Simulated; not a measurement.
# What r²SCAN and CCSD(T) cost for CH5CuSi

CH5CuSi (SMILES C[SiH+][CuH-]) has 8 atoms, and is taken here as neutral and with spin multiplicity 1. A run at the CCSD(T)/def2-TZVP level (143 basis functions) needed 51 s, on 2 threads of an Arm Neoverse V1.

Neighbour distances include: Cu–Si 2.21 Å, Si–C 1.88 Å, Cu–H 1.53 Å, Si–H 1.51 Å. Single points, run with an electronic-structure code. Each one ran with 2 threads of an Arm Neoverse V1.

| Method | Basis | Energy (hartree) | Correlation energy (hartree) | HOMO–LUMO gap (eV) | Dipole (D) | Wall time | Notes |
| --- | --- | --- | --- | --- | --- | --- | --- |
| PBE0 | def2-TZVPD (173 functions) | −1970.68061 | – | 3.28 | 4.19 | 6.3 s | also forces |
| CCSD(T) | def2-TZVP (143 functions) | −1969.55353 | −0.97168 | – | – | 51 s | 11 frozen orbitals |

No cost ratio is given, since the runs differ in settings.

Another geometry was used too. Neighbour distances include: Cu–Si 2.26 Å, Si–C 1.93 Å, Cu–H 1.55 Å, Si–H 1.50 Å. Single point, computed with an electronic-structure code. Settings: def2-SVP (88 functions); no search from other starts. r²SCAN-D4 took 2.3 s on 2 threads of an Arm Neoverse V1. Result: energy −1970.64161 hartree.

The CCSD(T)/def2-TZVP run was launched with `dft run input.yaml --threads 2 --pin off --max-ram 4350MiB --events-out events.jsonl --progress --plain --runs-dir runs`.

Each time is the wall time of a single run on a host shared with other jobs, which makes it rough. The times of the program are those of a development build of December 2026. Unless noted, its times include a search for a lower state from other starts. The results hold for the settings shown, and need not be converged.
